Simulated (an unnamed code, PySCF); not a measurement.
# C4H7O2P at 4 levels of theory: results, times and hardware

C4H7O2P (SMILES C=CP(=O)(O)C=C) has 14 atoms, and is taken here as neutral and with spin multiplicity 1. A run at the CCSD(T)/def2-SVP level (137 basis functions) took 17 s in the unnamed code, on 4 threads of an Arm Neoverse V2.

Neighbour distances include: P–O 1.49 to 1.64 Å, C–P 1.80 to 1.81 Å, C–C 1.34 Å, O–H 0.97 Å. Single points, run with the unnamed code. Each run used 4 threads of an Arm Neoverse V2.
- MP2 (def2-TZVPP, 326 functions; 11 frozen orbitals): 6.9 s; energy −647.44948 hartree, correlation energy −1.27037 hartree
- CCSD(T) (def2-SVP, 137 functions; 11 frozen orbitals): 17 s; energy −646.77452 hartree, correlation energy −1.10577 hartree

No ratio is drawn from the two times, since the runs differ in settings.

Another geometry was used too. Neighbour distances include: P–O 1.47 to 1.62 Å, C–P 1.81 to 1.82 Å, C–C 1.32 Å, O–H 0.96 Å. NMR calculation with field gradients, run with PySCF 2.14.0 (with in-house routines). Settings: pcSseg-1 (161 functions); density fitting; PBE0. Result: mean C shielding 46.5 ppm, mean H shielding 25.80 ppm, HOMO–LUMO gap 6.93 eV.

Neighbour distances include: P–O 1.47 to 1.62 Å, C–P 1.81 to 1.82 Å, C–C 1.32 Å, O–H 0.96 Å. Single point, computed with the unnamed code. Settings: def2-SVP (137 functions); no search from other starts. r²SCAN-D4 took 1.4 s on 4 threads of an Arm Neoverse V2. Result: energy −647.89935 hartree.

The CCSD(T)/def2-SVP run was launched with `dft run input.yaml --threads 4 --pin off --max-ram 7830MiB --events-out events.jsonl --progress --plain --runs-dir runs`.

Times are wall-clock times, each measured once on a shared host, where other jobs can slow it. The times of the unnamed code are those of a development build of December 2026. Unless noted, its times include a search for a lower state from other starts. The results hold for the settings shown, and need not be converged.
